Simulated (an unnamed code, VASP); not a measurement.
GeAs at 2 levels of theory: results, times and hardware

The system is a crystal of composition GeAs. A run at the r²SCAN level (2 atoms, 10×10×10 k mesh) took 56 s in VASP, with 1 MPI rank on an Intel Xeon Platinum 8488C (Sapphire Rapids).

Starting cell: 2 atoms, space group F-43m, edges of 4.041 Å, angles of 60°, 23.32 Å³ per atom. Relaxation of cell and atoms, run with the unnamed code. Settings: plane waves to 420 eV with PAW; a 12×12×12 k mesh; no spin polarisation; PBE. Result: relaxed volume 26.98 Å³/atom, no gap.

Another cell: 2 atoms, space group F-43m, edges of 4.071 Å, angles of 60°, 23.85 Å³ per atom. Single point, run with VASP 6.6.1. Settings: plane waves to 550 eV with PAW (As, Ge_d); a 10×10×10 k mesh; no spin polarisation. r²SCAN took 56 s with 1 MPI rank on an Intel Xeon Platinum 8488C (Sapphire Rapids). Result: no gap, pressure 4.9 GPa.

The time of r²SCAN includes a first step with PBE, which took 14 s.

Each step of the r²SCAN run was launched with:
    mpirun -np 1 vasp_std > vasp.out

Each time is the wall time of a single run on a shared host, where other jobs can slow it. The results hold for the settings shown, and need not be converged.
